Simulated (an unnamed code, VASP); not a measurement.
# Ti3Pd5 at 2 levels of theory: results, times and hardware

The system is a crystal of composition Ti3Pd5. A run at the r²SCAN level (8 atoms, 10×10×3 k mesh) needed 11 min in VASP, with 1 MPI rank on an Intel Xeon Platinum 8488C (Sapphire Rapids).

Starting cell: 8 atoms, space group P4/mmm, edges of 3.263, 3.263 and 11.436 Å, angles of 90°, 15.22 Å³ per atom. Relaxation of cell and atoms, computed with the unnamed code. Settings: plane waves to 420 eV with PAW; a 6×6×2 k mesh; no spin polarisation; PBE. Result: relaxed volume 15.71 Å³/atom, no gap.

Another cell: 8 atoms, space group P4/mmm, edges of 3.294, 3.294 and 11.545 Å, angles of 90°, 15.66 Å³ per atom. Single point with forces, stress and fields on a grid, run with VASP 6.6.1. Settings: plane waves to 520 eV with PAW (Pd, Ti_sv); a 10×10×3 k mesh; no spin polarisation. r²SCAN took 11 min with 1 MPI rank on an Intel Xeon Platinum 8488C (Sapphire Rapids). Result: no gap, pressure −3.0 GPa, largest force 1.723 eV/Å.

The forces show that the atoms are well away from equilibrium. The time of r²SCAN includes a first step with PBE, which took 3.2 min.

Each step of the r²SCAN run was launched with `mpirun -np 1 vasp_std > vasp.out`.

Each time is the wall time of a single run on a shared host, where other jobs can slow it. The results hold for the settings shown, and need not be converged.
